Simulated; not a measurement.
# C2H3F2I: results and run times by method

C2H3F2I (SMILES FC(F)CI) has 8 atoms, and is taken here as neutral and with spin multiplicity 1. A run at the CCSD(T)/def2-SVP level (97 basis functions) needed 38 s, on 1 thread of an Intel Xeon at 2.5 GHz (Skylake/Cascade Lake). Every run below took under a minute.

Neighbour distances: C–I 2.14 Å, C–F 1.35 Å, C–C 1.51 Å, C–H 1.10 Å. Single points, computed with an electronic-structure code. Settings: core potential. Each one ran with 1 thread of an Intel Xeon at 2.5 GHz (Skylake/Cascade Lake).
- PBE0 (def2-TZVPD, 240 functions; also forces): 32 s; energy −575.26352 hartree, HOMO–LUMO gap 6.36 eV, dipole 1.40 D
- MP2 (def2-TZVPP, 216 functions; 8 frozen orbitals): 21 s; energy −574.46888 hartree, correlation energy −1.32986 hartree
- CCSD(T) (def2-SVP, 97 functions; 8 frozen orbitals): 38 s; energy −573.60036 hartree, correlation energy −0.81168 hartree

No ratio to PBE0/def2-TZVPD is drawn for MP2/def2-TZVPP or CCSD(T)/def2-SVP, since the runs differ in settings.

Another geometry was used too. Neighbour distances: C–I 2.14 Å, C–F 1.35 to 1.36 Å, C–C 1.51 Å, C–H 1.09 to 1.10 Å. Single point, run with an electronic-structure code. Settings: def2-SVP (97 functions); no search from other starts; core potential. r²SCAN-D4 took 4.8 s on 1 thread of an Intel Xeon at 2.5 GHz (Skylake/Cascade Lake). Result: energy −575.17128 hartree.

The CCSD(T)/def2-SVP run was launched with `dft run input.yaml --threads 1 --pin off --max-ram 2610MiB --events-out events.jsonl --progress --plain --runs-dir runs`.

Times are wall-clock times, each measured once on a host shared with other jobs, which makes it rough. The program was a development build of December 2026, and later builds may differ in speed. Unless noted, its times include a search for a lower state from other starts. The results hold for the settings shown, and need not be converged.
